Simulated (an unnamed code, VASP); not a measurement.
# The cost of calculations on YC2

The system is a crystal of composition YC2. A run at the r²SCAN level (3 atoms, 11×11×11 k mesh) needed 2.7 min in VASP, with 1 MPI rank on an Intel Xeon.

Starting cell: 3 atoms, space group Fm-3m, edges of 3.926 Å, angles of 60°, 14.26 Å³ per atom. Relaxation of cell and atoms, computed with the unnamed code. Settings: plane waves to 420 eV with PAW; a 6×6×6 k mesh; no spin polarisation; PBE. Result: relaxed volume 15.00 Å³/atom, no gap.

Another cell: 3 atoms, space group Fm-3m, edges of 3.703 Å, angles of 60°, 11.97 Å³ per atom. Single point, computed with VASP 6.6.1. Settings: plane waves to 660 eV with PAW (C, Y_sv); an 11×11×11 k mesh; no spin polarisation. r²SCAN took 2.7 min with 1 MPI rank on an Intel Xeon. Result: no gap, pressure 38.5 GPa.

The time of r²SCAN includes a first step with PBE, which took 37 s.

Each step of the r²SCAN run was launched with `mpirun -np 1 vasp_std > vasp.out`.

Each time is the wall time of a single run on a shared host, where other jobs can slow it. Results belong to these settings; their convergence is not shown here.
